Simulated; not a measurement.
# The cost of calculations on C39H23F3O7

C39H23F3O7 has 72 atoms, and is taken here with a charge of −1 and with spin multiplicity 2. A run at the PBE0-D4/def2-SVP level (801 basis functions) finished in 15 s, on one NVIDIA H100 GPU and 4 threads of an AMD EPYC 7R13 (Zen 3). Every run below took under a minute.

Neighbour distances: C–F 1.31 to 1.35 Å, C–O 1.35 to 1.41 Å, C–C 1.35 to 1.46 Å, C–H 1.09 to 1.10 Å. Single points, run with an electronic-structure code. Settings: def2-SVP (801 functions); unrestricted; no search from other starts; density fitting. Each run used one NVIDIA H100 GPU and 4 threads of an AMD EPYC 7R13 (Zen 3).
- PBE-D4 (started from an earlier run): 12 s; energy −2321.80635 hartree
- PBE0-D4: 15 s; energy −2321.86432 hartree

No ratio is drawn from the two times, since the runs differ in settings.

The PBE0-D4 run was launched with `dft run in.yaml --threads 4 --pin off --events-out ev --progress --plain --max-ram 66560MiB --backend cuda --devices 0, --max-vram 37GiB`.

Each time is the wall time of a single run on a shared host, where other jobs can slow it. Other jobs may have used the GPU too. The program was a development build of December 2026, and later builds may differ in speed. The results hold for the settings shown, and need not be converged.
